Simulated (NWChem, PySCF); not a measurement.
# C3H6N: results and run times by method

C3H6N (SMILES C#CC[NH3+]) has 10 atoms, and is taken here with a charge of +1 and with spin multiplicity 1. A run at the PBE0/def2-SVPD level (128 basis functions) finished in 62 s in NWChem, on 1 thread of an Intel Xeon Platinum 8488C (Sapphire Rapids).

Neighbour distances: C–N 1.50 Å, C–C 1.20 to 1.45 Å, N–H 1.03 Å, C–H 1.05 to 1.09 Å. Single points with forces, run with NWChem 7.3.0. Each one ran with 1 thread of an Intel Xeon Platinum 8488C (Sapphire Rapids).
- HF (3-21G, 48 functions): 3.3 s; energy −170.30326 hartree
- B3LYP (6-31G*, 72 functions; Cartesian functions): 55 s; energy −172.34762 hartree, HOMO–LUMO gap 7.10 eV
- PBE0 (def2-SVPD, 128 functions): 62 s; energy −172.02274 hartree, HOMO–LUMO gap 7.50 eV

No ratio to HF/3-21G is drawn for B3LYP/6-31G* or PBE0/def2-SVPD, since the runs differ in settings.

Neighbour distances: C–N 1.50 Å, C–C 1.20 to 1.45 Å, N–H 1.03 Å, C–H 1.05 to 1.09 Å. NMR calculation, run with PySCF 2.14.0 (with in-house routines). Settings: IGLO-III (200 functions); density fitting; OPBE. Result: mean C shielding 118.2 ppm, mean H shielding 27.13 ppm, HOMO–LUMO gap 5.30 eV.

The PBE0/def2-SVPD run was launched with `nwchem struct.nw > struct.out`.

Each time is the wall time of a single run on a host shared with other jobs, which makes it rough. The results hold for the settings shown, and need not be converged.
